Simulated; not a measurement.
# How long does r²SCAN take for PNS?

PNS (SMILES N#S#P) has 3 atoms, and is taken here as neutral and with spin multiplicity 1. A run at the r²SCAN-D4/def2-SVP level (50 basis functions) needed 1.1 s, on 1 thread of an Arm Neoverse V1.

Neighbour distances: P–S 1.95 Å, N–S 1.47 Å. Single points, computed with an electronic-structure code. Each one ran with 1 thread of an Arm Neoverse V1.

| Method | Basis | Energy (hartree) | Wall time | Notes |
| --- | --- | --- | --- | --- |
| r²SCAN-D4 | def2-SVP (50 functions) | −793.79306 | 1.1 s | no search from other starts |
| HF | STO-3G (23 functions) | −783.53720 | 0.30 s |  |

No ratio is drawn from the two times, since the runs differ in settings.

The r²SCAN-D4/def2-SVP run was launched with `dft run input.yaml --threads 1 --pin off --max-ram 2610MiB --events-out events.jsonl --progress --plain --runs-dir runs`.

Each time is the wall time of a single run on a shared host, where other jobs can slow it. The program was a development build of December 2026, and later builds may differ in speed. Unless noted, its times include a search for a lower state from other starts. The results hold for the settings shown, and need not be converged.
